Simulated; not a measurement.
# Timings for Be2Te2: PBE, CCSD(T) and more

Be2Te2 has 4 atoms, and is taken here with a charge of −1 and with spin multiplicity 2. A run at the CCSD(T)/def2-SVPD level (94 basis functions) took 54 s, on 2 threads of an Intel Xeon Platinum 8259CL (Cascade Lake), building on an earlier run. Every run below took under a minute.

Neighbour distances: Be–Te 2.28 Å, Be–Be 2.24 Å. Single points, run with an electronic-structure code. Settings: unrestricted; no search from other starts; core potential; started from an earlier run. Each run used 2 threads of an Intel Xeon Platinum 8259CL (Cascade Lake).

| Method | Basis | Energy (hartree) | Correlation energy (hartree) | Wall time | Notes |
| --- | --- | --- | --- | --- | --- |
| PBE-D4 | def2-TZVPD (162 functions) | −565.64340 | – | 6.0 s |  |
| revPBE-D4 | def2-TZVPD (162 functions) | −565.80698 | – | 6.0 s |  |
| r²SCAN-D4 | def2-TZVPD (162 functions) | −565.91031 | – | 15 s | also forces |
| HSE06-D4 | def2-TZVPD (162 functions) | −565.68496 | – | 9.0 s |  |
| PBE0-D4 | def2-TZVPD (162 functions) | −565.69079 | – | 9.5 s |  |
| r²SCAN0-D4 | def2-TZVPD (162 functions) | −565.85657 | – | 14 s |  |
| PBE-QIDH | def2-TZVPD (162 functions) | −565.36559 | – | 14 s | 8 frozen orbitals |
| MP2 | def2-TZVPD (162 functions) | −564.49583 | −1.06420 | 9.0 s | 8 frozen orbitals |
| RPA@PBE | def2-TZVPD (162 functions) | −564.81648 | −1.41956 | 13 s | 8 frozen orbitals |
| CCSD(T) | def2-SVPD (94 functions) | −563.72022 | −0.33846 | 54 s | 8 frozen orbitals |

No ratio to PBE-D4/def2-TZVPD is drawn for the higher levels, because of different settings or a start from an earlier run. The highest filled level lies above zero in at least one run, where the extra charge is then held only by the finite basis.

The CCSD(T)/def2-SVPD run was launched with `dft run in.yaml --threads 2 --pin off --events-out ev --progress --plain --max-ram 4352MiB`.

Each time is the wall time of a single run on a shared host, where other jobs can slow it. The program was a development build of December 2026, and later builds may differ in speed. The results hold for the settings shown, and need not be converged.
